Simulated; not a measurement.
# Timings for SiHOF2: PBE, MP2 and more

SiHOF2 has 5 atoms, and is taken here as neutral and with spin multiplicity 2. A run at the MP2/def2-TZVP level (136 basis functions) needed 9.9 s, on 1 thread of an Arm Neoverse V2. Every run below took under a minute.

Neighbour distances: Si–F 1.60 Å, Si–O 1.67 Å, Si–H 1.48 Å. Single points, computed with an electronic-structure code. Settings: def2-TZVP (136 functions); unrestricted. Hardware for each run: 1 thread of an Arm Neoverse V2.
- PBE: 12 s; energy −564.80946 hartree
- HF: 9.6 s; energy −563.52609 hartree
- B3LYP: 11 s; energy −565.25217 hartree
- ωB97M-V: 38 s; energy −565.14711 hartree
- MP2 (8 frozen orbitals): 9.9 s; energy −564.31842 hartree, correlation energy −0.79232 hartree

No ratio to PBE is drawn for B3LYP, ωB97M-V or MP2, because of different settings or searches for a lower state.

The MP2 run was launched with `dft run in.yaml --threads 1 --pin off --max-ram 3480MiB --events-out events.jsonl --progress --plain --runs-dir runs`.

Each time is the wall time of a single run on a host shared with other jobs, which makes it rough. The times of the program are those of a development build of December 2026. Unless noted, its times include a search for a lower state from other starts. The results hold for the settings shown, and need not be converged.
